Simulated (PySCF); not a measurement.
# How long does B3LYP take for CH5FN2Si?

CH5FN2Si (SMILES C=NN[SiH2]F) has 10 atoms, and is taken here as neutral and with spin multiplicity 1. An NMR calculation at the B3LYP/pcSseg-2 level (257 basis functions) took 22 s in PySCF, on 1 thread of an Arm Neoverse V1.

Neighbour distances include: Si–F 1.62 Å, Si–N 1.75 Å, N–N 1.34 Å, C–N 1.27 Å. NMR calculations, computed with PySCF 2.14.0 (with in-house routines). Settings: pcSseg-2 (257 functions); density fitting. Each run used 1 thread of an Arm Neoverse V1.

| Method | Mean C shielding (ppm) | Mean H shielding (ppm) | HOMO–LUMO gap (eV) | Wall time |
| --- | --- | --- | --- | --- |
| B97-D | 56.8 | 25.45 | 4.56 | 34 s |
| PBE | 53.8 | 25.09 | 4.52 | 33 s |
| B3LYP | 51.1 | 25.49 | 6.24 | 22 s |
| PBE0 | 54.4 | 25.31 | 6.70 | 27 s |
| WP04 | 42.3 | 26.08 | 5.68 | 27 s |

On like hardware and at like settings, B3LYP took about 0.69 times as long as PBE. A ratio under one can come from fewer iterations or a quieter host. No ratio to PBE is drawn for PBE0 or WP04, because of possibly different loads on the hosts.

Each time is the wall time of a single run on a shared host, where other jobs can slow it. The results hold for the settings shown, and need not be converged.
